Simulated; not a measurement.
# The cost of calculations on C4H6Li

C4H6Li has 11 atoms, and is taken here with a charge of +1 and with spin multiplicity 1. A run at the CCSD(T)/def2-SVP level (95 basis functions) needed 5.4 s, on 2 threads of an Arm Neoverse V2. Every run below took under ten seconds.

Neighbour distances: C–C 1.35 to 1.48 Å, Li–C 2.27 to 2.35 Å, C–H 1.09 to 1.10 Å. Single points, computed with an electronic-structure code. Each one ran with 2 threads of an Arm Neoverse V2.
- PBE0 (def2-TZVPD, 219 functions; also forces): 6.0 s; energy −163.15522 hartree, HOMO–LUMO gap 5.60 eV
- MP2 (def2-TZVPP, 227 functions; 4 frozen orbitals): 4.5 s; energy −162.93677 hartree, correlation energy −0.67970 hartree
- CCSD(T) (def2-SVP, 95 functions; 4 frozen orbitals): 5.4 s; energy −162.68448 hartree, correlation energy −0.60511 hartree

No ratio to PBE0/def2-TZVPD is drawn for MP2/def2-TZVPP or CCSD(T)/def2-SVP, since the runs differ in settings.

Another geometry was used too. Neighbour distances: C–C 1.33 to 1.46 Å, Li–C 2.27 to 2.45 Å, C–H 1.08 to 1.09 Å. Single point, computed with an electronic-structure code. Settings: def2-SVP (95 functions); no search from other starts. r²SCAN-D4 took 1.4 s on 2 threads of an Arm Neoverse V2. Result: energy −163.08917 hartree.

The CCSD(T)/def2-SVP run was launched with `dft run input.yaml --threads 2 --pin off --max-ram 4350MiB --events-out events.jsonl --progress --plain --runs-dir runs`.

Each time is the wall time of a single run on a host shared with other jobs, which makes it rough. The program was a development build of December 2026, and later builds may differ in speed. Unless noted, its times include a search for a lower state from other starts. Results belong to these settings; their convergence is not shown here.
